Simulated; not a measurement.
What HF and r²SCAN cost for C4H11PSi2

C4H11PSi2 (SMILES CC[SiH2]C#C[SiH2]P) has 18 atoms, and is taken here as neutral and with spin multiplicity 1. A run at the r²SCAN-D4/def2-SVP level (165 basis functions) needed 2.2 s, on 4 threads of an Arm Neoverse V2. Every run below took under ten seconds.

Neighbour distances include: Si–P 2.25 Å, Si–C 1.85 to 1.91 Å, C–C 1.21 to 1.53 Å, P–H 1.38 Å. Single points, computed with an electronic-structure code. Each run used 4 threads of an Arm Neoverse V2.

Method     Basis                     Energy (hartree)  Wall time  Notes
r²SCAN-D4  def2-SVP (165 functions)  −1078.75866       2.2 s      no search from other starts
HF         STO-3G (58 functions)     −1064.14127       0.20 s

No cost ratio is given, since the runs differ in settings.

The r²SCAN-D4/def2-SVP run was launched with:
    dft run input.yaml --threads 4 --pin off --max-ram 7830MiB --events-out events.jsonl --progress --plain --runs-dir runs

Each time is the wall time of a single run on a host shared with other jobs, which makes it rough. The times of the program are those of a development build of December 2026. Unless noted, its times include a search for a lower state from other starts. Results belong to these settings; their convergence is not shown here.
